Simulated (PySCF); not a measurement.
# The cost of calculations on C8H11FO

C8H11FO (SMILES C=CC=C(F)C=CCOC) has 21 atoms, and is taken here as neutral and with spin multiplicity 1. An NMR calculation at the PBE0/6-31G* level (162 basis functions) needed 24 s in PySCF, on 1 thread of an Arm Neoverse V1. Every run below took under a minute.

Neighbour distances: C–F 1.36 Å, C–O 1.40 to 1.41 Å, C–C 1.33 to 1.49 Å, C–H 1.08 to 1.10 Å. NMR calculations, computed with PySCF 2.14.0 (with in-house routines). Settings: density fitting. Each run used 1 thread of an Arm Neoverse V1.

| Method | Basis | Mean C shielding (ppm) | Mean H shielding (ppm) | HOMO–LUMO gap (eV) | Wall time |
| --- | --- | --- | --- | --- | --- |
| HCTH407 | cc-pVDZ (195 functions) | 84.0 | 26.83 | 2.95 | 53 s |
| PBE0 | 6-31G* (162 functions) | 86.4 | 27.54 | 4.70 | 24 s |

No ratio is drawn from the two times, since the runs differ in settings.

Times are wall-clock times, each measured once on a shared host, where other jobs can slow it. The results hold for the settings shown, and need not be converged.
